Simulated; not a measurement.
# The cost of calculations on C48H24S12

C48H24S12 (SMILES c1cc2sc1-c1ccc(s1)-c1ccc(s1)-c1ccc(s1)-c1ccc(s1)-c1ccc(s1)-c1ccc(s1)-c1ccc(s1)-c1ccc(s1)-c1ccc(s1)-c1ccc(s1)-c1ccc-2s1) has 84 atoms, and is taken here as neutral and with spin multiplicity 3, which need not be its ground state. A run at the PBE0-D4/def2-TZVP level (2076 basis functions) took 1.9 min, on one NVIDIA H100 GPU and 11 threads of an AMD EPYC 7R13 (Zen 3). Every run below took under five minutes.

Neighbour distances: C–S 1.75 Å, C–C 1.40 to 1.44 Å, C–H 1.10 Å. Single points, computed with an electronic-structure code. Settings: unrestricted; no search from other starts; density fitting. Each one ran with one NVIDIA H100 GPU and 11 threads of an AMD EPYC 7R13 (Zen 3).
- PBE-D4 (def2-TZVP, 2076 functions; started from an earlier run): 37 s; energy −6618.51410 hartree
- PBE0-D4 (def2-TZVP, 2076 functions): 1.9 min; energy −6618.92984 hartree
- ωB97M-V (cc-pVDZ, 1008 functions): 70 s; energy −6621.04996 hartree

No ratio to PBE-D4/def2-TZVP is drawn for PBE0-D4/def2-TZVP or ωB97M-V/cc-pVDZ, since the runs differ in settings.

The PBE0-D4/def2-TZVP run was launched with `dft run in.yaml --threads 11 --pin off --events-out ev --progress --plain --max-ram 174080MiB --backend cuda --devices 0, --max-vram 75GiB`.

Times are wall-clock times, each measured once on a shared host, where other jobs can slow it. The times of the program are those of a development build of December 2026. Results belong to these settings; their convergence is not shown here.
